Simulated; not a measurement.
# What LDA and CCSD(T) cost for K6H5

K6H5 has 11 atoms, and is taken here with a charge of +1 and with spin multiplicity 1. A run at the CCSD(T)/def2-SVP level (169 basis functions) needed 78 s, on 4 threads of an Arm Neoverse V1, building on an earlier run. Every run below took under five minutes.

Neighbour distances: K–K 3.93 to 4.91 Å, K–H 2.41 to 2.89 Å. Single points, computed with an electronic-structure code. Settings: no search from other starts; started from an earlier run. Hardware for each run: 4 threads of an Arm Neoverse V1.

| Method | Basis | Energy (hartree) | Correlation energy (hartree) | HOMO–LUMO gap (eV) | Wall time | Notes |
| --- | --- | --- | --- | --- | --- | --- |
| LDA | def2-TZVP (228 functions) | −3591.93221 | – | 2.96 | 3.1 s |  |
| revPBE-D4 | def2-TZVP (228 functions) | −3601.83328 | – | 2.75 | 6.5 s |  |
| B97M-V | def2-TZVP (228 functions) | −3601.55563 | – | 3.28 | 32 s |  |
| r²SCAN-D4 | def2-TZVP (228 functions) | −3602.20165 | – | 3.66 | 15 s |  |
| PBE0-D4 | def2-TZVP (228 functions) | −3601.39779 | – | 4.35 | 13 s |  |
| MP2 | def2-TZVP (228 functions) | −3598.77129 | −1.04873 | – | 8.0 s | 30 frozen orbitals |
| CCSD(T) | def2-SVP (169 functions) | −3597.70921 | −0.44522 | – | 78 s | 30 frozen orbitals |

No ratio to LDA/def2-TZVP is drawn for the higher levels, because of different settings or a start from an earlier run.

The CCSD(T)/def2-SVP run was launched with `dft run in.yaml --threads 4 --pin off --events-out ev --progress --plain --max-ram 4787MiB`.

Each time is the wall time of a single run on a shared host, where other jobs can slow it. The times of the program are those of a development build of December 2026. Results belong to these settings; their convergence is not shown here.
